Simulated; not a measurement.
What PBE and r²SCAN cost for Li2CoSnS4

The system is a crystal of composition Li2CoSnS4. A run at the r²SCAN level (16 atoms, 5×3×3 k mesh) finished in 19 s, on 6 threads of an Intel Xeon 6975P-C (Granite Rapids). Every run below took under a minute.

Cell: 16 atoms, space group Pc, edges of 6.343, 6.718 and 10.164 Å, angles of 90°, 128.6° and 90°, 21.15 Å³ per atom. Single points with forces and stress, computed with an electronic-structure code. Settings: a 5×3×3 k mesh; no spin polarisation. Hardware for each run: 6 threads of an Intel Xeon 6975P-C (Granite Rapids).

Method  Basis                         Gap (eV)  Pressure (GPa)  Largest force (eV/Å)  Wall time
PBE     PAW (an earlier set), 420 eV  none      0.2             1.449                 6.5 s
r²SCAN  PAW (an earlier set), 500 eV  none      −1.2            1.391                 19 s

No ratio is drawn from the two times, since the runs differ in settings. The forces show that the atoms are well away from equilibrium.

The r²SCAN run was launched with:
    dft run input.yaml --threads 6 --pin off --max-ram 14336MiB --backend cpu --events-out ev --progress --plain --runs-dir out

Each time is the wall time of a single run on a host shared with other jobs, which makes it rough. The program was a development build of December 2026, and later builds may differ in speed. Results belong to these settings; their convergence is not shown here.
